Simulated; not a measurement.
# Timings for AlSiHOF: HF and r²SCAN

AlSiHOF (SMILES [F][Al]1[O][SiH]1) has 5 atoms, and is taken here as neutral and with spin multiplicity 2. A run at the r²SCAN-D4/def2-SVP level (69 basis functions) took 9.7 s, on 1 thread of an AMD EPYC (Zen 3). Every run below took under ten seconds.

Neighbour distances include: Al–Si 2.43 Å, Al–F 1.67 Å, Si–O 1.63 Å, Al–O 1.79 Å. Single points, run with an electronic-structure code. Settings: unrestricted. Hardware for each run: 1 thread of an AMD EPYC (Zen 3).
- r²SCAN-D4 (def2-SVP, 69 functions; no search from other starts): 9.7 s; energy −707.20596 hartree
- HF (STO-3G, 29 functions): 1.7 s; energy −697.03807 hartree

No cost ratio is given, since the runs differ in settings.

The r²SCAN-D4/def2-SVP run was launched with `dft run input.yaml --threads 1 --pin off --max-ram 2610MiB --events-out events.jsonl --progress --plain --runs-dir runs`.

Each time is the wall time of a single run on a host shared with other jobs, which makes it rough. The program was a development build of December 2026, and later builds may differ in speed. Unless noted, its times include a search for a lower state from other starts. Results belong to these settings; their convergence is not shown here.
